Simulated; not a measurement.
# The cost of calculations on Ge2O4

Ge2O4 has 6 atoms, and is taken here as neutral and with spin multiplicity 3, which need not be its ground state. A run at the PBE0-D4/def2-TZVPD level (268 basis functions) took 91 s, on 4 threads of an Arm Neoverse V1. Every run below took under five minutes.

Neighbour distances: Ge–Ge 2.71 Å, Ge–O 1.67 to 1.97 Å. Single points, computed with an electronic-structure code. Settings: def2-TZVPD (268 functions); unrestricted; no search from other starts. Hardware for each run: 4 threads of an Arm Neoverse V1.

| Method | Energy (hartree) | Wall time | Notes |
| --- | --- | --- | --- |
| PBE-D4 | −4454.08606 | 20 s | started from an earlier run |
| r²SCAN-D4 | −4454.83629 | 48 s | started from an earlier run |
| PBE0-D4 | −4454.13916 | 91 s |  |

No ratio to PBE-D4 is drawn for r²SCAN-D4 or PBE0-D4, because of different settings or a start from an earlier run.

The PBE0-D4 run was launched with `dft run in.yaml --threads 4 --pin off --events-out ev --progress --plain --max-ram 4787MiB`.

Each time is the wall time of a single run on a shared host, where other jobs can slow it. The program was a development build of December 2026, and later builds may differ in speed. Results belong to these settings; their convergence is not shown here.
